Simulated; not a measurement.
# CuHO2: results and run times by method

CuHO2 has 4 atoms, and is taken here with a charge of +1 and with spin multiplicity 4, which need not be its ground state. A run at the CCSDT(Q)/def2-SVP level (64 basis functions) needed 74 s, on one NVIDIA H100 GPU and 2 threads of an AMD EPYC 7R13 (Zen 3). Every run below took under five minutes.

Neighbour distances: Cu–O 1.71 Å, Cu–H 1.43 Å. Single points, computed with an electronic-structure code. Settings: def2-SVP (64 functions); unrestricted.

| Method | Energy (hartree) | Correlation energy (hartree) | Wall time | Hardware | Notes |
| --- | --- | --- | --- | --- | --- |
| PBE | −1790.22645 | – | 21 s | 1 thread, AMD EPYC 7R13 (Zen 3) |  |
| r²SCAN | −1790.54500 | – | 27 s | 1 thread, AMD EPYC 7R13 (Zen 3) | also forces |
| HF | −1788.36192 | – | 7.5 s | 1 thread, AMD EPYC 7R13 (Zen 3) |  |
| B3LYP | −1790.64896 | – | 9.0 s | 1 thread, AMD EPYC 7R13 (Zen 3) |  |
| PBE0 | −1790.19511 | – | 8.5 s | 1 thread, AMD EPYC 7R13 (Zen 3) | also forces |
| ωB97M-V | −1790.45168 | – | 22 s | 1 thread, AMD EPYC 7R13 (Zen 3) | also forces |
| B2PLYP | −1790.12912 | – | 19 s | 1 thread, AMD EPYC 7R13 (Zen 3) | 11 frozen orbitals |
| RPA@PBE | −1789.18782 | −1.00261 | 22 s | 1 thread, AMD EPYC 7R13 (Zen 3) | 11 frozen orbitals |
| CCSDT(Q) | −1788.96522 | −0.60328 | 74 s | 1 × NVIDIA H100 + 2 threads, AMD EPYC 7R13 (Zen 3) | 11 frozen orbitals |

No ratio to PBE is drawn for the higher levels, because of different hardware or settings or searches for a lower state. ⟨S²⟩ of the unrestricted determinant reaches 4.59, against 3.75 for a pure spin state. The T1 diagnostic reaches 0.092, so coupled cluster is less dependable here than usual.

The CCSDT(Q) run was launched with `dft run in.yaml --threads 2 --pin off --events-out ev --progress --plain --max-ram 24576MiB --backend cuda --devices 0, --max-vram 18GiB`.

Each time is the wall time of a single run on a host shared with other jobs, which makes it rough. Other jobs may have used the GPU too. The times of the program are those of a development build of December 2026. Unless noted, its times include a search for a lower state from other starts. The results hold for the settings shown, and need not be converged.
